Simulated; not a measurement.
# The cost of calculations on C6H12O

C6H12O (SMILES C=CCCCOC) has 19 atoms, and is taken here as neutral and with spin multiplicity 1. A run at the CCSD(T)/def2-SVP level (158 basis functions) took 2.8 min, on 2 threads of an Intel Xeon at 2.5 GHz (Skylake/Cascade Lake).

Neighbour distances: C–O 1.40 to 1.41 Å, C–C 1.34 to 1.54 Å, C–H 1.09 to 1.11 Å. Single points, computed with an electronic-structure code. Hardware for each run: 2 threads of an Intel Xeon at 2.5 GHz (Skylake/Cascade Lake).

| Method | Basis | Energy (hartree) | Correlation energy (hartree) | Wall time | Notes |
| --- | --- | --- | --- | --- | --- |
| MP2 | def2-TZVPP (385 functions) | −310.39801 | −1.26042 | 53 s | 7 frozen orbitals |
| CCSD(T) | def2-SVP (158 functions) | −309.93172 | −1.13989 | 2.8 min | 7 frozen orbitals |

No ratio is drawn from the two times, since the runs differ in settings.

Another geometry was used too. Neighbour distances: C–O 1.40 to 1.41 Å, C–C 1.32 to 1.53 Å, C–H 1.08 to 1.10 Å. Single point, run with an electronic-structure code. Settings: def2-SVP (158 functions); no search from other starts. r²SCAN-D4 took 6.3 s on 2 threads of an Intel Xeon at 2.5 GHz (Skylake/Cascade Lake). Result: energy −310.62526 hartree, HOMO–LUMO gap 5.68 eV.

The CCSD(T)/def2-SVP run was launched with `dft run input.yaml --threads 2 --pin off --max-ram 5220MiB --events-out events.jsonl --progress --plain --runs-dir runs`.

Each time is the wall time of a single run on a host shared with other jobs, which makes it rough. The program was a development build of December 2026, and later builds may differ in speed. Unless noted, its times include a search for a lower state from other starts. The results hold for the settings shown, and need not be converged.
